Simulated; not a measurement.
# The cost of calculations on Bi8H10O17

Bi8H10O17 has 35 atoms, and is taken here as neutral and with spin multiplicity 1. A run at the RPA@PBE/def2-SVP level (496 basis functions) took 29 s, on one NVIDIA H100 GPU and 2 threads of an AMD EPYC 7R13 (Zen 3), building on an earlier run.

Neighbour distances: Bi–Bi 3.39 to 3.68 Å, Bi–O 2.09 to 2.65 Å, O–H 0.98 to 1.04 Å. Single points, computed with an electronic-structure code. Settings: def2-SVP (496 functions); no search from other starts; core potential; started from an earlier run. Each one ran with one NVIDIA H100 GPU and 2 threads of an AMD EPYC 7R13 (Zen 3).

| Method | Energy (hartree) | Correlation energy (hartree) | HOMO–LUMO gap (eV) | Dipole (D) | Wall time | Notes |
| --- | --- | --- | --- | --- | --- | --- |
| PBE-D4 | −3000.42716 | – | 3.18 | 6.08 | 14 s | density fitting; also forces |
| r²SCAN-D4 | −3001.59618 | – | 3.62 | – | 16 s | density fitting |
| HF | −2985.99503 | – | 10.99 | – | 14 s | density fitting |
| PBE0-D4 | −3000.05278 | – | 5.08 | 6.65 | 20 s | density fitting; also forces |
| B2PLYP | −2997.64559 | – | – | – | 21 s | 49 frozen orbitals; density fitting |
| MP2 | −2990.36320 | −4.36678 | – | – | 23 s | 49 frozen orbitals |
| RPA@PBE | −2991.97517 | −6.46649 | – | – | 29 s | 49 frozen orbitals |

No ratio to PBE-D4 is drawn for the higher levels, because of different settings or a start from an earlier run. A busy host probably lengthened the run of HF.

The RPA@PBE run was launched with `dft run in.yaml --threads 2 --pin off --events-out ev --progress --plain --max-ram 32768MiB --backend cuda --devices 0, --max-vram 18GiB`.

Times are wall-clock times, each measured once on a shared host, where other jobs can slow it. Other jobs may have used the GPU too. The times of the program are those of a development build of December 2026. Results belong to these settings; their convergence is not shown here.
